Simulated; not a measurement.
# InSi2H7 at 4 levels of theory: results, times and hardware

InSi2H7 (SMILES [SiH3][InH][SiH3]) has 10 atoms, and is taken here as neutral and with spin multiplicity 1. A run at the CCSD(T)/def2-SVP level (97 basis functions) took 20 s, on 1 thread of an Intel Xeon at 2.5 GHz (Skylake/Cascade Lake). Every run below took under a minute.

Neighbour distances: In–Si 2.59 Å, In–H 1.74 Å, Si–H 1.50 Å. Single points, run with an electronic-structure code. Settings: core potential. Each run used 1 thread of an Intel Xeon at 2.5 GHz (Skylake/Cascade Lake).
- PBE0 (def2-TZVPD, 205 functions; also forces): 26 s; energy −773.07055 hartree, HOMO–LUMO gap 4.67 eV, dipole 0.05 D
- MP2 (def2-TZVPP, 232 functions; 14 frozen orbitals): 25 s; energy −771.70226 hartree, correlation energy −0.55143 hartree
- CCSD(T) (def2-SVP, 97 functions; 14 frozen orbitals): 20 s; energy −771.30963 hartree, correlation energy −0.36958 hartree

No ratio to PBE0/def2-TZVPD is drawn for MP2/def2-TZVPP or CCSD(T)/def2-SVP, since the runs differ in settings.

Another geometry was used too. Neighbour distances: In–Si 2.62 Å, In–H 1.83 Å, Si–H 1.48 Å. Single point, computed with an electronic-structure code. Settings: def2-SVP (97 functions); no search from other starts; core potential. r²SCAN-D4 took 6.6 s on 1 thread of an Intel Xeon at 2.5 GHz (Skylake/Cascade Lake). Result: energy −773.11743 hartree, HOMO–LUMO gap 3.47 eV.

The CCSD(T)/def2-SVP run was launched with `dft run input.yaml --threads 1 --pin off --max-ram 2610MiB --events-out events.jsonl --progress --plain --runs-dir runs`.

Each time is the wall time of a single run on a host shared with other jobs, which makes it rough. The times of the program are those of a development build of December 2026. Unless noted, its times include a search for a lower state from other starts. The results hold for the settings shown, and need not be converged.
